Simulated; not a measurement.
# The cost of calculations on C48H38S2

C48H38S2 has 88 atoms, and is taken here with a charge of +1 and with spin multiplicity 2. A run at the PBE0-D4/def2-SVP level (898 basis functions) finished in 22 s, on one NVIDIA H100 GPU and 4 threads of an AMD EPYC 7R13 (Zen 3). Every run below took under five minutes.

Neighbour distances: C–S 1.76 to 1.77 Å, C–C 1.36 to 1.46 Å, S–H 1.36 Å, C–H 1.10 Å. Single points, computed with an electronic-structure code. Settings: def2-SVP (898 functions); unrestricted; density fitting. Each run used one NVIDIA H100 GPU and 4 threads of an AMD EPYC 7R13 (Zen 3).
- PBE-D4 (no search from other starts; started from an earlier run): 20 s; energy −2643.98255 hartree
- B3LYP5: 73 s; energy −2645.27672 hartree
- PBE0-D4 (no search from other starts): 22 s; energy −2644.18699 hartree

No ratio to PBE-D4 is drawn for B3LYP5 or PBE0-D4, since the runs differ in settings.

The PBE0-D4 run was launched with `dft run in.yaml --threads 4 --pin off --events-out ev --progress --plain --max-ram 66560MiB --backend cuda --devices 0, --max-vram 37GiB`.

Each time is the wall time of a single run on a shared host, where other jobs can slow it. Other jobs may have used the GPU too. The times of the program are those of a development build of December 2026. Unless noted, its times include a search for a lower state from other starts. Results belong to these settings; their convergence is not shown here.
